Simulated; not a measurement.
AlPH6O at 2 levels of theory: results, times and hardware

AlPH6O has 9 atoms, and is taken here as neutral and with spin multiplicity 1. A geometry optimisation at the B3LYP-D4/cc-pVDZ level (80 basis functions) took 39 s, on 1 thread of an Intel Xeon Platinum 8488C (Sapphire Rapids). Every run below took under a minute.

Neighbour distances at the start: Al–O 1.77 Å, P–H 1.43 to 1.44 Å, Al–H 1.58 to 1.59 Å, O–H 0.97 Å. No bond of normal length joins AlH3O and PH3, which come within 2.22 Å. Geometry optimisation, run with an electronic-structure code. Settings: cc-pVDZ (80 functions). B3LYP-D4 took 39 s on 1 thread of an Intel Xeon Platinum 8488C (Sapphire Rapids). Result: energy −662.68060 hartree, dipole 1.13 D.

Neighbour distances at the start: Al–O 1.82 Å, P–H 1.41 to 1.44 Å, Al–H 1.59 Å, O–H 0.97 Å. No bond of normal length joins AlH3O and PH3, which come within 2.28 Å. Geometry optimisation, run with an electronic-structure code. Settings: def2-SVP (80 functions). PBE-D4 took 17 s on 2 threads of an AMD EPYC 7R13 (Zen 3). Result: energy −662.00664 hartree, dipole 4.11 D.

The B3LYP-D4/cc-pVDZ run was launched with:
    dft run input.yaml --threads 1 --pin off --max-ram 2048MiB --backend cpu --events-out ev --progress --plain --runs-dir out

Times are wall-clock times, each measured once on a shared host, where other jobs can slow it. The times of the program are those of a development build of December 2026. Unless noted, its times include a search for a lower state from other starts. Results belong to these settings; their convergence is not shown here.
